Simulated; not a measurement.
# GaC4N2H4Cl3 at 3 levels of theory: results, times and hardware

The system is a periodic cell of composition GaC4N2H4Cl3. A relaxation of cell and atoms at the r²SCAN level (28 atoms, 4×4×2 k mesh) took 5.8 min, on 8 threads of an Intel Xeon at 2.5 GHz (Skylake/Cascade Lake). Every run below took under ten minutes.

Starting cell: 28 atoms, space group C2/c, edges of 6.869, 6.869 and 12.041 Å, angles of 102.2°, 102.2° and 62.4°, 17.43 Å³ per atom. Relaxations of cell and atoms, run with an electronic-structure code. Settings: a 4×4×2 k mesh; no spin polarisation. Hardware for each run: 8 threads of an Intel Xeon at 2.5 GHz (Skylake/Cascade Lake).

| Method | Basis | Relaxed volume (Å³/atom) | Gap (eV) | Wall time |
| --- | --- | --- | --- | --- |
| PBE-D3(BJ) | PAW, 420 eV | 14.57 | 3.15 | 4.0 min |
| PBEsol | PAW, 420 eV | 15.26 | 3.12 | 3.4 min |
| r²SCAN | PAW, 500 eV | 14.92 | 3.58 | 5.8 min |

No ratio to PBE-D3(BJ) is drawn for r²SCAN, since the runs differ in settings.

The r²SCAN run was launched with `dft run input.yaml --threads 8 --pin off --max-ram 22528MiB --backend cpu --events-out ev --progress --plain --runs-dir out`.

Times are wall-clock times, each measured once on a host shared with other jobs, which makes it rough. The times of the program are those of a development build of December 2026. Gaps are read on the k mesh, which can miss the band edges. Results belong to these settings; their convergence is not shown here.
